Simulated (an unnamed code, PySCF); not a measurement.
# How long does PBE-QIDH take for C2H9NSiZn?

C2H9NSiZn has 14 atoms, and is taken here as neutral and with spin multiplicity 1. A run at the PBE-QIDH/def2-TZVPP level (325 basis functions) finished in PySCF, on 2 threads of an Intel Xeon 6975P-C (Granite Rapids).

Neighbour distances include: Zn–N 1.83 Å, Zn–C 1.94 Å, Si–N 1.72 Å, C–C 1.53 Å. Single points, run with the unnamed code. Settings: def2-TZVPP.

| Method | Energy (hartree) | Dipole (D) | Wall time | Hardware | Notes |
| --- | --- | --- | --- | --- | --- |
| LDA | −2200.06528 | 1.88 | 3.6 s | 8 threads, AMD EPYC 7R43 (Zen 3) | also forces |
| PBE-D4 | −2204.75831 | 1.91 | 4.9 s | 8 threads, AMD EPYC 7R43 (Zen 3) | also forces |
| B97M-V | −2204.91680 | 2.10 | 16 s | 8 threads, AMD EPYC 7R43 (Zen 3) | also forces |
| r²SCAN-D4 | −2205.23460 | 1.93 | 9.2 s | 8 threads, AMD EPYC 7R43 (Zen 3) | also forces |
| B3LYP-D4 | −2205.45478 | 1.90 | 11 s | 8 threads, AMD EPYC 7R43 (Zen 3) | also forces |
| PBE0-D4 | −2204.82415 | 1.91 | 12 s | 8 threads, AMD EPYC 7R43 (Zen 3) | also forces |
| ωB97M-V | −2205.15714 | 1.89 | 21 s | 8 threads, AMD EPYC 7R43 (Zen 3) | also forces |
| PBE-QIDH | −2204.46950 | – | 14 s | 8 threads, AMD EPYC 7R43 (Zen 3) |  |
| MP2 | −2203.45756 | – | 7.4 s | 8 threads, AMD EPYC 7R43 (Zen 3) |  |
| CCSD(T) | −2203.79932 | – | 23 s | 1 × NVIDIA H100 + 2 threads, AMD EPYC 7R13 (Zen 3) |  |

With matching settings and hardware, r²SCAN-D4 took about 1.9 times as long as PBE-D4, and ωB97M-V about 4.3 times. No ratio to PBE-D4 is drawn for PBE-QIDH, MP2 or CCSD(T), since the runs differ in hardware or settings.

Another geometry was used too. Neighbour distances include: Zn–N 1.83 Å, Zn–C 1.94 Å, Si–N 1.71 Å, C–C 1.53 Å. Single points, run with PySCF 2.14.0. Settings: def2-TZVPP (325 functions); density fitting. Each one ran with 2 threads of an Intel Xeon 6975P-C (Granite Rapids).

| Method | Energy (hartree) | HOMO–LUMO gap (eV) | Dipole (D) | Notes |
| --- | --- | --- | --- | --- |
| PBE-D4 | −2204.75823 | 4.56 | 1.92 |  |
| r²SCAN-D4 | −2205.23531 | 5.18 | 1.94 |  |
| PBE0-D4 | −2204.82485 | 6.64 | 1.92 |  |
| PBE-QIDH | −2204.56886 | – | – | 13 frozen orbitals |

The PBE-QIDH (PySCF) run was launched with `python input.py`.

Each time is the wall time of a single run on a host shared with other jobs, which makes it rough. Other jobs may have used the GPU too. The unnamed code was a development build of December 2026, and later builds may differ in speed. Unless noted, its times include a search for a lower state from other starts. Results belong to these settings; their convergence is not shown here.
